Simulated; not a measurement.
# What r²SCAN and CCSD(T) cost for C3H2BrClN2

C3H2BrClN2 (SMILES Clc1cnc(Br)[nH]1) has 9 atoms, and is taken here as neutral and with spin multiplicity 1. A run at the CCSD(T)/def2-SVP level (130 basis functions) took 97 s, on 2 threads of an AMD EPYC (Zen 3).

Neighbour distances include: C–Br 1.88 Å, C–Cl 1.72 Å, C–N 1.31 to 1.39 Å, C–C 1.39 Å. Single points, run with an electronic-structure code. Each run used 2 threads of an AMD EPYC (Zen 3).

| Method | Basis | Energy (hartree) | Correlation energy (hartree) | Wall time | Notes |
| --- | --- | --- | --- | --- | --- |
| MP2 | def2-TZVPP (273 functions) | −3256.98424 | −1.33623 | 44 s | 19 frozen orbitals |
| CCSD(T) | def2-SVP (130 functions) | −3256.06321 | −1.14407 | 97 s | 19 frozen orbitals |

No ratio is drawn from the two times, since the runs differ in settings.

Another geometry was used too. Neighbour distances include: C–Br 1.86 Å, C–Cl 1.70 Å, C–N 1.30 to 1.37 Å, C–C 1.37 Å. Single point, computed with an electronic-structure code. Settings: def2-SVP (130 functions); no search from other starts. r²SCAN-D4 took 7.8 s on 2 threads of an AMD EPYC (Zen 3). Result: energy −3258.58966 hartree, HOMO–LUMO gap 5.14 eV.

The CCSD(T)/def2-SVP run was launched with `dft run input.yaml --threads 2 --pin off --max-ram 5220MiB --events-out events.jsonl --progress --plain --runs-dir runs`.

Times are wall-clock times, each measured once on a shared host, where other jobs can slow it. The times of the program are those of a development build of December 2026. Unless noted, its times include a search for a lower state from other starts. Results belong to these settings; their convergence is not shown here.
